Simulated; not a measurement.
# CH6MgO2Si at 2 levels of theory: results, times and hardware

CH6MgO2Si (SMILES C[O][Mg][O][SiH3]) has 11 atoms, and is taken here as neutral and with spin multiplicity 3, which need not be its ground state. A run at the LC-ωPBE/ANO-RCC-VTZP level (242 basis functions) needed 4.4 min, on 4 threads of an Arm Neoverse V1. Every run below took under five minutes.

Neighbour distances include: Si–O 1.61 Å, Mg–O 1.75 to 1.79 Å, C–O 1.38 Å, Si–H 1.49 Å. Single point with forces, computed with an electronic-structure code. Settings: ANO-RCC-VTZP (242 functions); restricted open-shell. LC-ωPBE took 4.4 min on 4 threads of an Arm Neoverse V1. Result: energy −682.53086 hartree, dipole 9.42 D.

Another geometry was used too. Neighbour distances include: Si–O 1.67 Å, Mg–O 1.58 to 2.16 Å, C–O 1.59 Å, Si–H 1.31 to 1.53 Å. The geometry need not be a minimum. Single point with forces, computed with an electronic-structure code. Settings: cc-pVDZ (108 functions); unrestricted. B3LYP5 took 16 s on 4 threads of an Arm Neoverse V1. Result: energy −681.39301 hartree, dipole 1.96 D.

The LC-ωPBE/ANO-RCC-VTZP run was launched with `dft run in.yaml --threads 4 --pin off --events-out ev --progress --plain --max-ram 10444MiB`.

Times are wall-clock times, each measured once on a host shared with other jobs, which makes it rough. The program was a development build of December 2026, and later builds may differ in speed. Unless noted, its times include a search for a lower state from other starts. Results belong to these settings; their convergence is not shown here.
